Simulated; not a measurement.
# Timings for Si2SbH2Cl: HF and r²SCAN

Si2SbH2Cl (SMILES [SiH]#[Sb]=[SiH]Cl) has 6 atoms, and is taken here as neutral and with spin multiplicity 1. A run at the r²SCAN-D4/def2-SVP level (90 basis functions) took 6.0 s, on 1 thread of an AMD EPYC (Zen 3).

Neighbour distances: Si–Sb 2.37 to 2.62 Å, Si–Cl 2.06 Å, Si–H 1.45 to 1.50 Å. Single points, run with an electronic-structure code. Each one ran with 1 thread of an AMD EPYC (Zen 3).

| Method | Basis | Energy (hartree) | HOMO–LUMO gap (eV) | Wall time | Notes |
| --- | --- | --- | --- | --- | --- |
| r²SCAN-D4 | def2-SVP (90 functions) | −1280.29827 | 1.34 | 6.0 s | no search from other starts; core potential |
| HF | STO-3G (56 functions) | −7278.28009 | – | 2.9 s |  |

No ratio is drawn from the two times, since the runs differ in settings.

The r²SCAN-D4/def2-SVP run was launched with `dft run input.yaml --threads 1 --pin off --max-ram 2610MiB --events-out events.jsonl --progress --plain --runs-dir runs`.

Times are wall-clock times, each measured once on a host shared with other jobs, which makes it rough. The times of the program are those of a development build of December 2026. Unless noted, its times include a search for a lower state from other starts. Results belong to these settings; their convergence is not shown here.
